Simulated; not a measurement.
# Timings for Ga2NH4Cl: HF and r²SCAN

Ga2NH4Cl has 8 atoms, and is taken here as neutral and with spin multiplicity 1. A run at the r²SCAN-D4/def2-SVP level (116 basis functions) took 1.2 s, on 2 threads of an Intel Xeon 6975P-C (Granite Rapids).

Neighbour distances: Ga–Cl 2.21 to 2.35 Å, Ga–N 1.83 Å, Ga–H 1.55 Å, N–H 1.01 Å. Single points, computed with an electronic-structure code. Each one ran with 2 threads of an Intel Xeon 6975P-C (Granite Rapids).
- r²SCAN-D4 (def2-SVP, 116 functions; no search from other starts): 1.2 s; energy −4366.36246 hartree, HOMO–LUMO gap 2.09 eV
- HF (STO-3G, 54 functions): 1.0 s; energy −4312.42415 hartree

No cost ratio is given, since the runs differ in settings.

The r²SCAN-D4/def2-SVP run was launched with `dft run input.yaml --threads 2 --pin off --max-ram 4350MiB --events-out events.jsonl --progress --plain --runs-dir runs`.

Each time is the wall time of a single run on a shared host, where other jobs can slow it. The times of the program are those of a development build of December 2026. Unless noted, its times include a search for a lower state from other starts. The results hold for the settings shown, and need not be converged.
